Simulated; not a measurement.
# What r²SCAN and CCSD(T) cost for C6H6N3

C6H6N3 (SMILES N#Cc1cccc([NH3+])n1) has 15 atoms, and is taken here with a charge of +1 and with spin multiplicity 1. A run at the CCSD(T)/def2-SVP level (156 basis functions) needed 29 s, on 4 threads of an Intel Xeon Platinum 8488C (Sapphire Rapids). Every run below took under a minute.

Neighbour distances: C–N 1.16 to 1.48 Å, C–C 1.39 to 1.44 Å, N–H 1.03 Å, C–H 1.09 Å. Single points, run with an electronic-structure code. Hardware for each run: 4 threads of an Intel Xeon Platinum 8488C (Sapphire Rapids).

| Method | Basis | Energy (hartree) | Correlation energy (hartree) | HOMO–LUMO gap (eV) | Wall time | Notes |
| --- | --- | --- | --- | --- | --- | --- |
| PBE0 | def2-SVPD (228 functions) | −395.49348 | – | 6.01 | 4.8 s | also forces |
| MP2 | def2-TZVPP (363 functions) | −395.45406 | −1.51065 | – | 9.9 s | 9 frozen orbitals |
| CCSD(T) | def2-SVP (156 functions) | −394.84045 | −1.34006 | – | 29 s | 9 frozen orbitals |

No ratio to PBE0/def2-SVPD is drawn for MP2/def2-TZVPP or CCSD(T)/def2-SVP, since the runs differ in settings.

Another geometry was used too. Neighbour distances: C–N 1.14 to 1.49 Å, C–C 1.38 to 1.43 Å, N–H 1.03 Å, C–H 1.08 Å. Single point, run with an electronic-structure code. Settings: def2-SVP (156 functions); no search from other starts. r²SCAN-D4 took 1.4 s on 4 threads of an Intel Xeon Platinum 8488C (Sapphire Rapids). Result: energy −395.70698 hartree.

The CCSD(T)/def2-SVP run was launched with `dft run input.yaml --threads 4 --pin off --max-ram 7830MiB --events-out events.jsonl --progress --plain --runs-dir runs`.

Times are wall-clock times, each measured once on a shared host, where other jobs can slow it. The program was a development build of December 2026, and later builds may differ in speed. Unless noted, its times include a search for a lower state from other starts. The results hold for the settings shown, and need not be converged.
